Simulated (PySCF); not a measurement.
The cost of calculations on C7H7NO

C7H7NO (SMILES O=CNC12C=CC3C1C32) has 16 atoms, and is taken here as neutral and with spin multiplicity 1. An NMR calculation at the PBE0/pcSseg-1 level (188 basis functions) took 32 s in PySCF, on 1 thread of an Arm Neoverse V2. Every run below took under five minutes.

Neighbour distances include: C–O 1.20 Å, C–N 1.35 to 1.42 Å, C–C 1.33 to 1.53 Å, N–H 1.01 Å. NMR calculations, run with PySCF 2.14.0 (with in-house routines). Settings: density fitting. Hardware for each run: 1 thread of an Arm Neoverse V2.

Method  Basis                         Mean C shielding (ppm)  Mean H shielding (ppm)  HOMO–LUMO gap (eV)  Wall time  Notes
HSE06   ANO-RCC-VDZP (161 functions)  99.4                    26.03                   5.83                69 s       continuum solvent, acetone; also field gradients
PBE0    pcSseg-1 (188 functions)      93.9                    26.55                   6.52                32 s       also field gradients and fields on a grid
WP04    IGLO-II (240 functions)       86.3                    27.53                   5.57                34 s

No ratio to HSE06/ANO-RCC-VDZP is drawn for PBE0/pcSseg-1 or WP04/IGLO-II, since the runs differ in settings.

Each time is the wall time of a single run on a shared host, where other jobs can slow it. Results belong to these settings; their convergence is not shown here.
